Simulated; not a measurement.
# What PBE and PBE0 cost for Sr6S5

Sr6S5 has 11 atoms, and is taken here as neutral and with spin multiplicity 1. A run at the PBE0-D4/def2-TZVP level (383 basis functions) finished in 59 s, on 4 threads of an Intel Xeon at 2.5 GHz, building on an earlier run. Every run below took under five minutes.

Neighbour distances: Sr–Sr 4.04 Å, Sr–S 2.68 to 2.82 Å. Single points, run with an electronic-structure code. Settings: def2-TZVP (383 functions); no search from other starts; core potential; started from an earlier run. Each one ran with 4 threads of an Intel Xeon at 2.5 GHz.
- PBE-D4 (also forces): 29 s; energy −2174.99993 hartree, HOMO–LUMO gap 1.01 eV, dipole 0.23 D
- r²SCAN-D4: 55 s; energy −2175.80231 hartree, HOMO–LUMO gap 1.13 eV
- PBE0-D4: 59 s; energy −2175.12319 hartree, HOMO–LUMO gap 1.89 eV

No ratio to PBE-D4 is drawn for r²SCAN-D4 or PBE0-D4, since the runs differ in settings.

The PBE0-D4 run was launched with `dft run in.yaml --threads 4 --pin off --events-out ev --progress --plain --max-ram 6963MiB`.

Times are wall-clock times, each measured once on a shared host, where other jobs can slow it. The times of the program are those of a development build of December 2026. The results hold for the settings shown, and need not be converged.
